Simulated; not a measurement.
# How long does HSE06 take for In31P33?

The system is a supercell of composition In31P33 with a charge of +2 per cell. A run at the HSE06 level (64 atoms, 1×1×1 shifted k mesh) took 27 s, on one NVIDIA GB200 GPU and 8 threads of an Arm Neoverse V2. Every run below took under a minute.

Cell: 64 atoms, edges of 11.756 Å, angles of 90°, 25.39 Å³ per atom. Single point with forces, populations and analysis of states, computed with an electronic-structure code. Settings: plane waves to 420 eV with PAW; a 1×1×1 shifted k mesh; no spin polarisation; symmetry off. HSE06 took 27 s on one NVIDIA GB200 GPU and 8 threads of an Arm Neoverse V2. Result: gap 1.79 eV, largest force 0.115 eV/Å.

Starting cell: 64 atoms, edges of 11.756 Å, angles of 90°, 25.39 Å³ per atom. Its atoms' positions may differ from those above. Relaxation of the atoms, computed with an electronic-structure code. Further output: populations. Settings: plane waves to 420 eV with PAW; a 1×1×1 shifted k mesh; no spin polarisation; symmetry off. PBEsol took 5.0 s on one NVIDIA GB200 GPU and 8 threads of an Arm Neoverse V2. Result: gap 1.02 eV.

The HSE06 run was launched with `dft run in.yaml --threads 8 --pin off --max-ram 118750MiB --runs-dir r --events-out ev --progress --plain --backend cuda --devices 0, --max-vram 170GiB`.

Each time is the wall time of a single run on a shared host, where other jobs can slow it. Other jobs may have used the GPU too. The program was a development build of December 2026, and later builds may differ in speed. Gaps lie between the cell's highest filled and lowest empty level on the k mesh. Results belong to these settings; their convergence is not shown here.
